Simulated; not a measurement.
# The cost of calculations on C5H3FOS

C5H3FOS (SMILES O=Cc1sccc1F) has 11 atoms, and is taken here as neutral and with spin multiplicity 1. A run at the CCSD(T)/def2-SVP level (131 basis functions) took 41 s, on 2 threads of an Arm Neoverse V2. Every run below took under a minute.

Neighbour distances include: C–S 1.72 to 1.74 Å, C–F 1.33 Å, C–O 1.21 Å, C–C 1.38 to 1.46 Å. Single points, computed with an electronic-structure code. Each one ran with 2 threads of an Arm Neoverse V2.

| Method | Basis | Energy (hartree) | Correlation energy (hartree) | Wall time | Notes |
| --- | --- | --- | --- | --- | --- |
| MP2 | def2-TZVPP (301 functions) | −764.46536 | −1.42473 | 15 s | 12 frozen orbitals |
| CCSD(T) | def2-SVP (131 functions) | −763.68496 | −1.21489 | 41 s | 12 frozen orbitals |

No ratio is drawn from the two times, since the runs differ in settings.

Another geometry was used too. Neighbour distances include: C–S 1.71 to 1.73 Å, C–F 1.33 Å, C–O 1.20 Å, C–C 1.36 to 1.45 Å. Single point, run with an electronic-structure code. Settings: def2-SVP (131 functions); no search from other starts. r²SCAN-D4 took 1.9 s on 4 threads of an Arm Neoverse V1. Result: energy −764.95375 hartree.

The CCSD(T)/def2-SVP run was launched with `dft run input.yaml --threads 2 --pin off --max-ram 5220MiB --events-out events.jsonl --progress --plain --runs-dir runs`.

Times are wall-clock times, each measured once on a host shared with other jobs, which makes it rough. The program was a development build of December 2026, and later builds may differ in speed. Unless noted, its times include a search for a lower state from other starts. The results hold for the settings shown, and need not be converged.
